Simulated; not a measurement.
Timings for CCl2FI: LDA, CCSD(T) and more

CCl2FI (SMILES FC(Cl)(Cl)I) has 5 atoms, and is taken here as neutral and with spin multiplicity 1. A run at the CCSD(T)/def2-TZVPP level (196 basis functions) needed 27 s, on 4 threads of an Arm Neoverse V2.

Neighbour distances: C–I 2.16 Å, C–Cl 1.76 Å, C–F 1.33 Å. Single points, computed with an electronic-structure code. Each one ran with 4 threads of an Arm Neoverse V2.

Method        Basis                         Energy (hartree)  Correlation energy (hartree)  HOMO–LUMO gap (eV)  Dipole (D)  Wall time  Notes
LDA           def2-TZVPP (196 functions)    −1351.77775       –                             3.51                –           0.80 s     core potential
revPBE-D4     def2-TZVPP (196 functions)    −1355.97292       –                             3.57                –           1.4 s      core potential
B97M-V        def2-TZVPP (196 functions)    −1355.83105       –                             4.07                –           5.5 s      core potential
r²SCAN-D4     def2-TZVPP (196 functions)    −1356.11920       –                             3.92                0.44        3.4 s      core potential; also forces
HF            ANO-RCC-VTZP (196 functions)  −8171.96230       –                             –                   0.82        11 s       also forces
CAM-B3LYP-D4  def2-TZVPP (196 functions)    −1356.11352       –                             8.02                –           2.3 s      core potential
HSE06-D4      def2-TZVPP (196 functions)    −1355.67837       –                             4.86                –           2.3 s      core potential
PBE0-D4       def2-TZVPP (196 functions)    −1355.70111       –                             5.63                –           2.0 s      core potential
PBE-QIDH      def2-TZVPP (196 functions)    −1355.35469       –                             –                   –           3.6 s      16 frozen orbitals; core potential
MP2           def2-QZVPP (336 functions)    −1354.57921       −1.53794                      –                   –           8.5 s      16 frozen orbitals; core potential
RPA@PBE       def2-TZVPP (196 functions)    −1354.79142       −1.84700                      –                   –           3.2 s      16 frozen orbitals; core potential
CCSD(T)       def2-TZVPP (196 functions)    −1354.34258       −1.33401                      –                   –           27 s       16 frozen orbitals; core potential

On like hardware and at like settings, PBE-QIDH/def2-TZVPP took about 2.6 times as long as revPBE-D4/def2-TZVPP, RPA@PBE/def2-TZVPP about 2.4 times and CCSD(T)/def2-TZVPP about 20 times. No ratio to revPBE-D4/def2-TZVPP is drawn for r²SCAN-D4/def2-TZVPP or MP2/def2-QZVPP, since the runs differ in settings.

The CCSD(T)/def2-TZVPP run was launched with:
    dft run in.yaml --threads 4 --pin off --events-out ev --progress --plain --max-ram 10444MiB

Times are wall-clock times, each measured once on a shared host, where other jobs can slow it. The times of the program are those of a development build of December 2026. Unless noted, its times include a search for a lower state from other starts. The results hold for the settings shown, and need not be converged.
